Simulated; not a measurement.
# Timings for NbBr2: PBEsol and r²SCAN

The system is a crystal of composition NbBr2. A relaxation of cell and atoms at the r²SCAN level (6 atoms, 3×3×4 k mesh) took 2.8 min, on 1 thread of an Intel Xeon Platinum 8375C (Ice Lake). Every run below took under ten minutes.

Starting cell: 6 atoms, space group Pnnm, edges of 6.353, 6.547 and 4.276 Å, angles of 90°, 29.64 Å³ per atom. Relaxations of cell and atoms, computed with an electronic-structure code.
- PBEsol (plane waves to 420 eV with PAW; 3×3×5 mesh; noncollinear spin; started from an earlier run; also DOS, Bader charges, populations and fields on a grid): 5.2 min on 2 threads of an Intel Xeon Platinum 8488C (Sapphire Rapids); relaxed volume 25.86 Å³/atom, no gap
- r²SCAN (plane waves to 500 eV with PAW; 3×3×4 mesh; no spin polarisation): 2.8 min on 1 thread of an Intel Xeon Platinum 8375C (Ice Lake); relaxed volume 24.13 Å³/atom, no gap

No ratio is drawn from the two times, since the runs differ in hardware and settings.

The r²SCAN run was launched with `dft run input.yaml --threads 1 --pin off --max-ram 2560MiB --backend cpu --events-out ev --progress --plain --runs-dir out`.

Times are wall-clock times, each measured once on a shared host, where other jobs can slow it. The times of the program are those of a development build of December 2026. Some runs may not have reached the lowest state. Results belong to these settings; their convergence is not shown here.
